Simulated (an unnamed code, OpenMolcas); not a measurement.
# C8H18S2: results and run times by method

C8H18S2 (SMILES CCCCSSCCCC) has 28 atoms, and is taken here as neutral and with spin multiplicity 3, which need not be its ground state. A run at the B3LYP-D4/def2-TZVP level (430 basis functions) needed 2.3 min in the unnamed code, on 4 threads of an Arm Neoverse V1.

Neighbour distances: S–S 2.05 Å, C–S 1.83 to 1.84 Å, C–C 1.52 to 1.53 Å, C–H 1.09 to 1.10 Å. Single point with forces, computed with the unnamed code. Settings: def2-TZVP (430 functions); unrestricted. B3LYP-D4 took 2.3 min on 4 threads of an Arm Neoverse V1. Result: energy −1112.16714 hartree, dipole 2.22 D.

Another geometry was used too. Neighbour distances: S–S 2.03 Å, C–S 1.84 to 1.85 Å, C–C 1.52 to 1.53 Å, C–H 1.09 Å. Single point with forces, computed with OpenMolcas 26.06. Settings: 6-31G* (184 functions); unrestricted; RICD fitting. HF result: energy −1108.28279 hartree, dipole 3.36 D.

The B3LYP-D4/def2-TZVP run was launched with `dft run input.yaml --threads 4 --pin off --max-ram 11264MiB --backend cpu --events-out ev --progress --plain --runs-dir out`.

Each time is the wall time of a single run on a shared host, where other jobs can slow it. The times of the unnamed code are those of a development build of December 2026. Unless noted, its times include a search for a lower state from other starts. Results belong to these settings; their convergence is not shown here.
